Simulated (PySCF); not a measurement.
# How long does B3LYP take for LuNH3Cl3?

LuNH3Cl3 has 8 atoms, and is taken here as neutral and with spin multiplicity 1. A run at the B3LYP level (116 basis functions) finished in 6.6 s in PySCF, on 2 threads of an Arm Neoverse V2, building on an earlier run. Every run below took under a minute.

Neighbour distances: Lu–Cl 2.44 Å, Lu–N 2.38 Å, N–H 1.02 Å. Single points with forces, run with PySCF 2.14.0. Settings: Lu lcecp-1-SVP with ECP60, Cl def2-SVP, N def2-SVP, H def2-SVP (116 functions); density fitting; 14 f electrons in the core, outside the multiplicity; started from an earlier run. Hardware for each run: 2 threads of an Arm Neoverse V2.

| Method | Energy (hartree) | HOMO–LUMO gap (eV) | Dipole (D) | Wall time |
| --- | --- | --- | --- | --- |
| BLYP | −1476.92509 | 5.11 | 5.39 | 6.3 s |
| B3LYP | −1477.06404 | 6.80 | 5.44 | 6.6 s |
| PBE0 | −1476.47668 | 7.44 | 5.48 | 6.3 s |
| ωB97X | −1476.99467 | 11.56 | 5.50 | 8.9 s |

No ratio to BLYP is drawn for B3LYP, PBE0 or ωB97X, because of a start from an earlier run.

Another geometry was used too. Neighbour distances: Lu–Cl 2.41 Å, Lu–N 2.35 Å, N–H 1.02 Å. Single points with forces, run with PySCF 2.14.0. Settings: Lu def2-SVP with ECP28, Cl def2-SVP, N def2-SVP, H def2-SVP (164 functions); density fitting; started from an earlier run. Each one ran with 4 threads of an Arm Neoverse V1.

| Method | Energy (hartree) | HOMO–LUMO gap (eV) | Dipole (D) | Wall time |
| --- | --- | --- | --- | --- |
| M06-L | −2672.59256 | 6.23 | 5.82 | 15 s |
| HF | −2666.99089 | 12.99 | 6.00 | 6.2 s |

No cost ratio is given, because of a start from an earlier run.

The B3LYP run was launched with `OMP_NUM_THREADS=2 python run.py`.

Times are wall-clock times, each measured once on a host shared with other jobs, which makes it rough. Results belong to these settings; their convergence is not shown here.
